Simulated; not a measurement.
# What PBE and CCSD(T) cost for H2SeO

H2SeO has 4 atoms, and is taken here as neutral and with spin multiplicity 1. A run at the CCSD(T)/def2-TZVPP level (107 basis functions) finished in 4.0 s, on 2 threads of an Arm Neoverse V1. Every run below took under ten seconds.

Neighbour distances: Se–O 2.04 Å, O–H 0.97 Å. Single points, computed with an electronic-structure code. Settings: def2-TZVPP (107 functions). Each run used 2 threads of an Arm Neoverse V1.

| Method | Energy (hartree) | Correlation energy (hartree) | HOMO–LUMO gap (eV) | Wall time | Notes |
| --- | --- | --- | --- | --- | --- |
| PBE-D4 | −2477.50768 | – | – | 0.75 s |  |
| r²SCAN-D4 | −2477.89304 | – | – | 1.8 s |  |
| B3LYP-D4 | −2477.98980 | – | – | 1.0 s |  |
| PBE0-D4 | −2477.58207 | – | 3.40 | 0.95 s |  |
| ωB97M-V | −2477.78973 | – | – | 3.3 s |  |
| CCSD(T) | −2476.38645 | −0.54113 | – | 4.0 s | 10 frozen orbitals |

With matching settings and hardware, ωB97M-V took about 1.8 times as long as r²SCAN-D4, and CCSD(T) about 2.2 times. No ratio to r²SCAN-D4 is drawn for PBE0-D4, because of a very short run.

The CCSD(T) run was launched with `dft run in.yaml --threads 2 --pin off --events-out ev --progress --plain --max-ram 4352MiB`.

Each time is the wall time of a single run on a shared host, where other jobs can slow it. The times of the program are those of a development build of December 2026. Unless noted, its times include a search for a lower state from other starts. The results hold for the settings shown, and need not be converged.
